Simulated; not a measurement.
# The cost of calculations on CHF2OS

CHF2OS (SMILES FC1(F)O[SH+]1) has 6 atoms, and is taken here with a charge of +1 and with spin multiplicity 1. A run at the r²SCAN-D4/def2-SVP level (79 basis functions) needed 1.8 s, on 1 thread of an AMD EPYC 7R43 (Zen 3). Every run below took under ten seconds.

Neighbour distances include: S–O 1.68 Å, C–S 1.89 Å, C–F 1.29 to 1.30 Å, C–O 1.32 Å. Single points, computed with an electronic-structure code. Each run used 1 thread of an AMD EPYC 7R43 (Zen 3).

| Method | Basis | Energy (hartree) | Wall time | Notes |
| --- | --- | --- | --- | --- |
| r²SCAN-D4 | def2-SVP (79 functions) | −710.87395 | 1.8 s | no search from other starts |
| HF | STO-3G (30 functions) | −700.78071 | 0.24 s |  |

No cost ratio is given, since the runs differ in settings.

The r²SCAN-D4/def2-SVP run was launched with `dft run input.yaml --threads 1 --pin off --max-ram 2610MiB --events-out events.jsonl --progress --plain --runs-dir runs`.

Times are wall-clock times, each measured once on a host shared with other jobs, which makes it rough. The times of the program are those of a development build of December 2026. Unless noted, its times include a search for a lower state from other starts. Results belong to these settings; their convergence is not shown here.
